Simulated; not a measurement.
# The cost of calculations on Ca2In30As32

The system is a supercell of composition Ca2In30As32. A run at the HSE06 level (64 atoms, 1×1×1 shifted k mesh) needed 68 s, on one NVIDIA GB200 GPU and 8 threads of an Arm Neoverse V2. Every run below took under five minutes.

Cell: 64 atoms, edges of 12.175 Å, angles of 90°, 28.20 Å³ per atom. Single point with forces, populations and analysis of states, computed with an electronic-structure code. Settings: plane waves to 420 eV with PAW; a 1×1×1 shifted k mesh; no spin polarisation; symmetry off. HSE06 took 68 s on one NVIDIA GB200 GPU and 8 threads of an Arm Neoverse V2. Result: largest force 0.107 eV/Å.

At one k point in this cell, the results of HSE06 may be off.

Starting cell: 64 atoms, edges of 12.175 Å, angles of 90°, 28.20 Å³ per atom. Its atoms' positions may differ from those above. Relaxation of the atoms, run with an electronic-structure code. Further output: populations. Settings: plane waves to 420 eV with PAW; a 1×1×1 shifted k mesh; no spin polarisation; symmetry off. PBEsol took 6.9 s on one NVIDIA GB200 GPU and 8 threads of an Arm Neoverse V2. Result: no gap.

The HSE06 run was launched with `dft run in.yaml --threads 8 --pin off --max-ram 118750MiB --runs-dir r --events-out ev --progress --plain --backend cuda --devices 0, --max-vram 170GiB`.

Times are wall-clock times, each measured once on a shared host, where other jobs can slow it. Other jobs may have used the GPU too. The times of the program are those of a development build of December 2026. The 1×1×1 mesh is coarse, and a denser one would cost more. The results hold for the settings shown, and need not be converged.
